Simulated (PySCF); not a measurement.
# C8H10OSi2 at 2 levels of theory: results, times and hardware

C8H10OSi2 (SMILES [SiH3]Oc1cccc2c1C=C[SiH2]2) has 21 atoms, and is taken here as neutral and with spin multiplicity 1. An NMR calculation at the PBE0/pcSseg-1 level (251 basis functions) took 60 s in PySCF, on 1 thread of an Arm Neoverse V1. Every run below took under ten minutes.

Neighbour distances include: Si–O 1.68 Å, Si–C 1.87 to 1.88 Å, C–O 1.35 Å, C–C 1.35 to 1.47 Å. NMR calculations, run with PySCF 2.14.0 (with in-house routines). Settings: density fitting. Each run used 1 thread of an Arm Neoverse V1.

| Method | Basis | Mean C shielding (ppm) | Mean H shielding (ppm) | HOMO–LUMO gap (eV) | Wall time | Notes |
| --- | --- | --- | --- | --- | --- | --- |
| PBE | pcSseg-2 (550 functions) | 37.3 | 24.95 | 3.16 | 4.9 min |  |
| PBE0 | pcSseg-1 (251 functions) | 44.6 | 25.03 | 4.94 | 60 s | continuum solvent, dimethylsulfoxide |

No cost ratio is given, since the runs differ in settings.

Each time is the wall time of a single run on a shared host, where other jobs can slow it. Results belong to these settings; their convergence is not shown here.
